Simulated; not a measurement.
# C6H8CuNO: results and run times by method

C6H8CuNO has 17 atoms, and is taken here with a charge of −1 and with spin multiplicity 2. A run at the PBE0-D4/def2-SVP level (183 basis functions) took 8.5 s, on 4 threads of an Arm Neoverse V2.

Neighbour distances include: Cu–O 1.77 Å, Cu–N 1.85 Å, C–O 1.38 Å, C–N 1.36 Å. Single points, computed with an electronic-structure code. Settings: def2-SVP (183 functions); unrestricted; no search from other starts. Each run used 4 threads of an Arm Neoverse V2.
- PBE-D4 (started from an earlier run): 4.4 s; energy −2002.79217 hartree
- PBE0-D4: 8.5 s; energy −2002.81726 hartree
- ωB97X-V (started from an earlier run): 18 s; energy −2003.19412 hartree

No ratio to PBE-D4 is drawn for PBE0-D4 or ωB97X-V, because of different settings or a start from an earlier run. The highest filled level lies above zero in at least one run, where the extra charge is then held only by the finite basis.

The PBE0-D4 run was launched with `dft run in.yaml --threads 4 --pin off --events-out ev --progress --plain --max-ram 4787MiB`.

Times are wall-clock times, each measured once on a shared host, where other jobs can slow it. The program was a development build of December 2026, and later builds may differ in speed. The results hold for the settings shown, and need not be converged.
